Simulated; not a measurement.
# The cost of calculations on C5H4ClN3

C5H4ClN3 (SMILES N=Cc1cncc(Cl)n1) has 13 atoms, and is taken here as neutral and with spin multiplicity 1. A run at the CCSD(T)/def2-SVP level (150 basis functions) took 41 s, on 4 threads of an Arm Neoverse V1. Every run below took under a minute.

Neighbour distances include: C–Cl 1.74 Å, C–N 1.27 to 1.34 Å, C–C 1.40 to 1.49 Å, N–H 1.03 Å. Single points, computed with an electronic-structure code. Each one ran with 4 threads of an Arm Neoverse V1.
- MP2 (def2-TZVPP, 346 functions; 13 frozen orbitals): 13 s; energy −816.17859 hartree, correlation energy −1.55487 hartree
- CCSD(T) (def2-SVP, 150 functions; 13 frozen orbitals): 41 s; energy −815.41405 hartree, correlation energy −1.35118 hartree

No cost ratio is given, since the runs differ in settings.

Another geometry was used too. Neighbour distances include: C–Cl 1.71 Å, C–N 1.26 to 1.34 Å, C–C 1.40 to 1.47 Å, N–H 1.02 Å. Single point, computed with an electronic-structure code. Settings: def2-SVP (150 functions); no search from other starts. r²SCAN-D4 took 2.2 s on 4 threads of an Arm Neoverse V1. Result: energy −816.72509 hartree.

The CCSD(T)/def2-SVP run was launched with `dft run input.yaml --threads 4 --pin off --max-ram 7830MiB --events-out events.jsonl --progress --plain --runs-dir runs`.

Each time is the wall time of a single run on a shared host, where other jobs can slow it. The times of the program are those of a development build of December 2026. Unless noted, its times include a search for a lower state from other starts. The results hold for the settings shown, and need not be converged.
